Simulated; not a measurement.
# Timings for YPd: PBEsol and r²SCAN

The system is a crystal of composition YPd. A relaxation of cell and atoms at the r²SCAN level (4 atoms, 12×12×8 k mesh) finished in 33 s, on 1 thread of an AMD EPYC 9R45 (Zen 5).

Starting cell: 4 atoms, space group P6_3/mmc, edges of 4.399, 4.399 and 5.653 Å, angles of 90°, 90° and 120°, 23.68 Å³ per atom. Relaxation of cell and atoms, computed with an electronic-structure code. Settings: plane waves to 500 eV with PAW; a 12×12×8 k mesh; no spin polarisation. r²SCAN took 33 s on 1 thread of an AMD EPYC 9R45 (Zen 5). Result: relaxed volume 23.71 Å³/atom, no gap.

Starting cell: 4 atoms, space group P6_3/mmc, edges of 4.674, 4.674 and 6.198 Å, angles of 90°, 90° and 120°, 29.31 Å³ per atom. Relaxation of cell and atoms, computed with an electronic-structure code. Settings: plane waves to 420 eV with PAW; a 6×6×4 k mesh; no spin polarisation. PBEsol took 21 s on 1 thread of an Arm Neoverse V2. Result: relaxed volume 22.97 Å³/atom, no gap.

The r²SCAN run was launched with `dft run input.yaml --threads 1 --pin off --max-ram 2560MiB --backend cpu --events-out ev --progress --plain --runs-dir out`.

Times are wall-clock times, each measured once on a host shared with other jobs, which makes it rough. The program was a development build of December 2026, and later builds may differ in speed. Results belong to these settings; their convergence is not shown here.
